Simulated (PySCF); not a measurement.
B2GeH4F2: results and run times by method

B2GeH4F2 (SMILES [BH2][GeH2][B](F)F) has 9 atoms, and is taken here as neutral and with spin multiplicity 1. An NMR calculation at the B3LYP/pcSseg-2 level (263 basis functions) finished in 28 s in PySCF, on 1 thread of an Arm Neoverse V1.

Neighbour distances: B–Ge 2.05 to 2.08 Å, B–F 1.32 Å, Ge–H 1.54 Å, B–H 1.21 Å. NMR calculations, computed with PySCF 2.14.0 (with in-house routines). Settings: pcSseg-2 (263 functions); density fitting. Hardware for each run: 1 thread of an Arm Neoverse V1.

Method  Mean H shielding (ppm)  HOMO–LUMO gap (eV)  Wall time
BLYP    24.10                   3.59                36 s
PBE     23.69                   3.56                35 s
B3LYP   24.20                   5.28                28 s
B97-2   24.28                   5.47                27 s
PBE0    23.91                   5.69                27 s

With matching settings and hardware, PBE0 took about 0.76 times as long as PBE. A ratio under one can come from fewer iterations or a quieter host.

Times are wall-clock times, each measured once on a host shared with other jobs, which makes it rough. Results belong to these settings; their convergence is not shown here.
